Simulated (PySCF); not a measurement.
# Timings for C7H8N2: CAM-B3LYP and PBE0

C7H8N2 (SMILES CN=Cc1cccnc1) has 17 atoms, and is taken here as neutral and with spin multiplicity 1. An NMR calculation at the PBE0/pcSseg-1 level (193 basis functions) finished in 43 s in PySCF, on 1 thread of an Intel Xeon Platinum 8259CL (Cascade Lake).

Neighbour distances: C–N 1.27 to 1.43 Å, C–C 1.39 to 1.47 Å, C–H 1.09 to 1.11 Å. NMR calculations, run with PySCF 2.14.0 (with in-house routines). Settings: pcSseg-1 (193 functions); density fitting. Each run used 1 thread of an Intel Xeon Platinum 8259CL (Cascade Lake).

| Method | Mean C shielding (ppm) | Mean H shielding (ppm) | HOMO–LUMO gap (eV) | Wall time | Notes |
| --- | --- | --- | --- | --- | --- |
| CAM-B3LYP | 46.0 | 24.78 | 8.02 | 49 s |  |
| PBE0 | 51.0 | 24.68 | 5.75 | 43 s | also field gradients |

No ratio is drawn from the two times, since the runs differ in settings.

Times are wall-clock times, each measured once on a host shared with other jobs, which makes it rough. Results belong to these settings; their convergence is not shown here.
